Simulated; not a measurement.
# How long does PBE0 take for ZrN2H6OCl2?

ZrN2H6OCl2 has 12 atoms, and is taken here as neutral and with spin multiplicity 1. A geometry optimisation at the PBE0/def2-SVP level (139 basis functions) needed 79 s, on 4 threads of an Arm Neoverse N1.

Neighbour distances at the start: Zr–Cl 2.36 Å, Zr–N 2.00 to 2.15 Å, O–H 0.97 to 0.99 Å, N–H 1.02 Å. No bond of normal length joins ZrN2H4Cl2 and H2O, which come within 2.26 Å. Geometry optimisation, run with an electronic-structure code. Settings: def2-SVP (139 functions); core potential. PBE0 took 79 s on 4 threads of an Arm Neoverse N1. Result: energy −1155.09781 hartree, dipole 5.81 D.

Neighbour distances at the start: Zr–Cl 2.37 to 2.39 Å, Zr–N 2.00 to 2.16 Å, O–H 0.97 to 0.99 Å, N–H 1.02 to 1.03 Å. No bond of normal length joins ZrN2H4Cl2 and H2O, which come within 2.26 Å. Geometry optimisation, computed with an electronic-structure code. Settings: def2-SVP (139 functions); core potential. B3LYP took 53 s on 4 threads of an Arm Neoverse V2. Result: energy −1155.67178 hartree, dipole 5.24 D.

The PBE0 run was launched with `dft run input.yaml --threads 4 --pin off --max-ram 5120MiB --backend cpu --events-out ev --progress --plain --runs-dir out`.

Times are wall-clock times, each measured once on a shared host, where other jobs can slow it. The times of the program are those of a development build of December 2026. Unless noted, its times include a search for a lower state from other starts. Results belong to these settings; their convergence is not shown here.
